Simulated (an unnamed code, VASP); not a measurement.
# Al3Si13C13N3: results and run times by method

The system is a periodic cell of composition Al3Si13C13N3. A run at the HSE06 level (96 atoms, 1×1×1 k mesh) took 3.9 min in the unnamed code, on 7 threads of an Arm Neoverse V2.

Cell: 96 atoms, space group P1, edges of 9.263, 10.711 and 10.086 Å, angles of 90°, 10.42 Å³ per atom. Single point with forces, populations and analysis of states, run with the unnamed code. Settings: plane waves to 420 eV with PAW; a 1×1×1 k mesh; no spin polarisation. HSE06 took 3.9 min on 7 threads of an Arm Neoverse V2. Result: gap 2.85 eV, largest force 0.264 eV/Å.

The cell is the same as above. Single point with forces and stress, computed with VASP 6.6.1. Settings: plane waves to 520 eV with PAW (Al, C, N, Si); a 1×1×1 shifted k mesh; no spin polarisation; symmetry off. PBEsol result: gap 2.12 eV, pressure 0.3 GPa, largest force 0.037 eV/Å.

Each time is the wall time of a single run on a shared host, where other jobs can slow it. The times of the unnamed code are those of a development build of December 2026. Gaps are read on the k mesh, which can miss the band edges. Results belong to these settings; their convergence is not shown here.
